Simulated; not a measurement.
# How long does CCSD(T) take for C2H6AlNSi?

C2H6AlNSi (SMILES [AlH2][NH]C#C[SiH3]) has 11 atoms, and is taken here as neutral and with spin multiplicity 1. A run at the CCSD(T)/def2-TZVPP level (261 basis functions) took 2.1 min, on 4 threads of an Arm Neoverse V1. Every run below took under five minutes.

Neighbour distances include: Al–N 1.80 Å, Si–C 1.80 Å, C–N 1.33 Å, C–C 1.21 Å. Single points, computed with an electronic-structure code. Each run used 4 threads of an Arm Neoverse V1.

| Method | Basis | Energy (hartree) | Correlation energy (hartree) | HOMO–LUMO gap (eV) | Dipole (D) | Wall time | Notes |
| --- | --- | --- | --- | --- | --- | --- | --- |
| BLYP-D4 | def2-TZVPP (261 functions) | −666.49337 | – | 3.28 | – | 2.0 s |  |
| revPBE-D4 | def2-TZVPP (261 functions) | −666.39161 | – | 3.35 | – | 2.2 s |  |
| B97M-V | def2-TZVPP (261 functions) | −666.39065 | – | 3.67 | – | 9.0 s |  |
| r²SCAN-D4 | def2-TZVPP (261 functions) | −666.38946 | – | 3.83 | 2.74 | 4.9 s | also forces |
| HSE06-D4 | def2-TZVPP (261 functions) | −666.10445 | – | 4.40 | – | 3.5 s |  |
| PBE0-D4 | def2-TZVPP (261 functions) | −666.12510 | – | 5.16 | – | 3.0 s |  |
| ωB97X-V | def2-TZVPP (261 functions) | −666.39317 | – | 9.27 | – | 8.0 s |  |
| B2PLYP | def2-TZVPP (261 functions) | −666.17450 | – | – | – | 5.5 s | 13 frozen orbitals |
| MP2 | def2-QZVPP (491 functions) | −665.35166 | −0.75774 | – | – | 25 s | 13 frozen orbitals |
| RPA@PBE | def2-TZVPP (261 functions) | −665.72566 | −1.21615 | – | – | 5.5 s | 13 frozen orbitals |
| CCSD(T) | def2-TZVPP (261 functions) | −665.35710 | −0.78526 | – | – | 2.1 min | 13 frozen orbitals |

On like hardware and at like settings, B2PLYP/def2-TZVPP took about 2.7 times as long as BLYP-D4/def2-TZVPP, RPA@PBE/def2-TZVPP about 2.7 times and CCSD(T)/def2-TZVPP about 61 times. No ratio to BLYP-D4/def2-TZVPP is drawn for r²SCAN-D4/def2-TZVPP or MP2/def2-QZVPP, since the runs differ in settings.

Times are wall-clock times, each measured once on a host shared with other jobs, which makes it rough. The times of the program are those of a development build of December 2026. Unless noted, its times include a search for a lower state from other starts. The results hold for the settings shown, and need not be converged.
